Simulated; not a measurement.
# Timings for C5H7ClF2: HF and r²SCAN

C5H7ClF2 (SMILES CC(C=CCl)C(F)F) has 15 atoms, and is taken here as neutral and with spin multiplicity 1. A run at the r²SCAN-D4/def2-SVP level (151 basis functions) finished in 2.2 s, on 4 threads of an Arm Neoverse V1.

Neighbour distances: C–Cl 1.72 Å, C–F 1.35 to 1.36 Å, C–C 1.32 to 1.53 Å, C–H 1.08 to 1.10 Å. Single points, computed with an electronic-structure code. Hardware for each run: 4 threads of an Arm Neoverse V1.
- r²SCAN-D4 (def2-SVP, 151 functions; no search from other starts): 2.2 s; energy −853.94048 hartree
- HF (STO-3G, 51 functions): 0.22 s; energy −841.72810 hartree

No cost ratio is given, since the runs differ in settings.

The r²SCAN-D4/def2-SVP run was launched with `dft run input.yaml --threads 4 --pin off --max-ram 7830MiB --events-out events.jsonl --progress --plain --runs-dir runs`.

Each time is the wall time of a single run on a shared host, where other jobs can slow it. The program was a development build of December 2026, and later builds may differ in speed. Unless noted, its times include a search for a lower state from other starts. The results hold for the settings shown, and need not be converged.
